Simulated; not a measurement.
# CH6BNSi at 2 levels of theory: results, times and hardware

CH6BNSi has 10 atoms, and is taken here as neutral and with spin multiplicity 3, which need not be its ground state. A run at the LC-ωPBE/def2-TZVP level (166 basis functions) needed 15 s, on 2 threads of an Arm Neoverse V1. Every run below took under a minute.

Neighbour distances include: Si–N 1.85 Å, B–Si 2.03 Å, C–N 1.30 Å, B–C 1.59 Å. Single points with forces, computed with an electronic-structure code. Settings: unrestricted. Each one ran with 2 threads of an Arm Neoverse V1.

| Method | Basis | Energy (hartree) | Dipole (D) | Wall time |
| --- | --- | --- | --- | --- |
| BHLYP-D3(BJ)-ATM | def2-SVP (90 functions) | −410.37536 | 2.59 | 4.7 s |
| LC-ωPBE | def2-TZVP (166 functions) | −410.51016 | 2.64 | 15 s |

No ratio is drawn from the two times, since the runs differ in settings.

The LC-ωPBE/def2-TZVP run was launched with `dft run in.yaml --threads 2 --pin off --events-out ev --progress --plain --max-ram 4352MiB`.

Times are wall-clock times, each measured once on a shared host, where other jobs can slow it. The times of the program are those of a development build of December 2026. Unless noted, its times include a search for a lower state from other starts. The results hold for the settings shown, and need not be converged.
